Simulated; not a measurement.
The cost of calculations on BSiH3Br

BSiH3Br (SMILES [SiH2-]BBr) has 6 atoms, and is taken here with a charge of −1 and with spin multiplicity 1. A run at the CCSD(T)/def2-TZVPPD level (193 basis functions) took 86 s, on 2 threads of an Arm Neoverse V1.

Neighbour distances: B–Br 2.00 Å, B–Si 1.88 Å, Si–H 1.50 Å, B–H 1.20 Å. Single points, run with an electronic-structure code. Settings: def2-TZVPPD (193 functions). Each one ran with 2 threads of an Arm Neoverse V1.

Method     Energy (hartree)  Correlation energy (hartree)  HOMO–LUMO gap (eV)  Wall time  Notes
PBE-D4     −2889.78211       –                             –                   2.7 s
r²SCAN-D4  −2890.29903       –                             –                   6.5 s
B3LYP-D4   −2890.42487       –                             –                   4.8 s
PBE0-D4    −2889.90368       –                             3.66                3.7 s
ωB97M-V    −2890.16831       –                             –                   16 s
CCSD(T)    −2888.38988       −0.58508                      –                   86 s       15 frozen orbitals

With matching settings and hardware, r²SCAN-D4 took about 2.4 times as long as PBE-D4, ωB97M-V about 5.8 times and CCSD(T) about 32 times.

The CCSD(T) run was launched with:
    dft run in.yaml --threads 2 --pin off --events-out ev --progress --plain --max-ram 4352MiB

Times are wall-clock times, each measured once on a shared host, where other jobs can slow it. The times of the program are those of a development build of December 2026. Unless noted, its times include a search for a lower state from other starts. Results belong to these settings; their convergence is not shown here.
